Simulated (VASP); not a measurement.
# YTi2Pb4: results and run times by method

The system is a crystal of composition YTi2Pb4. A run at the PBE0 level (7 atoms, 2×2×2 k mesh) finished in 39 min in VASP, with 1 MPI rank on an Intel Xeon.

Cell: 7 atoms, space group I4/mmm, edges of 6.195 Å, angles of 104.5°, 104.5° and 120°, 25.48 Å³ per atom. Single points with forces, stress and fields on a grid, run with VASP 6.6.1. Settings: no spin polarisation.
- PBE (plane waves to 500 eV with PAW (Pb_d, Ti_sv, Y_sv); 4×4×4 mesh): 1.9 min with 1 MPI rank on an Intel Xeon 6975P-C (Granite Rapids); no gap, pressure −0.7 GPa, largest force 1.167 eV/Å
- PBE0 (plane waves to 400 eV with PAW (Pb_d, Ti_sv, Y_sv); 2×2×2 mesh): 39 min with 1 MPI rank on an Intel Xeon; no gap, pressure −3.2 GPa, largest force 1.298 eV/Å

No cost ratio is given, since the runs differ in hardware and settings. The forces show that the atoms are well away from equilibrium. The time of PBE0 includes a first step with PBE, which took 34 s.

Each step of the PBE0 run was launched with `mpirun -np 1 vasp_std > vasp.out`.

Each time is the wall time of a single run on a host shared with other jobs, which makes it rough. The 2×2×2 mesh is coarse, and a denser one would cost more. Results belong to these settings; their convergence is not shown here.
